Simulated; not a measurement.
Timings for C2H8KNSn: MP2 and CCSD(T)

C2H8KNSn has 13 atoms, and is taken here as neutral and with spin multiplicity 1. A run at the CCSD(T)/def2-SVP level (132 basis functions) needed 35 s, on 2 threads of an Arm Neoverse V2. Every run below took under a minute.

Neighbour distances include: K–Sn 3.33 Å, Sn–N 2.27 Å, K–N 2.63 Å, C–N 1.46 Å. Single points, run with an electronic-structure code. Settings: core potential. Each one ran with 2 threads of an Arm Neoverse V2.

Method   Basis                       Energy (hartree)  Correlation energy (hartree)  Wall time  Notes
MP2      def2-TZVPP (288 functions)  −948.49354        −1.08242                      12 s       12 frozen orbitals
CCSD(T)  def2-SVP (132 functions)    −947.89768        −0.71924                      35 s       12 frozen orbitals

No ratio is drawn from the two times, since the runs differ in settings.

The CCSD(T)/def2-SVP run was launched with:
    dft run input.yaml --threads 2 --pin off --max-ram 4350MiB --events-out events.jsonl --progress --plain --runs-dir runs

Each time is the wall time of a single run on a host shared with other jobs, which makes it rough. The program was a development build of December 2026, and later builds may differ in speed. Unless noted, its times include a search for a lower state from other starts. Results belong to these settings; their convergence is not shown here.
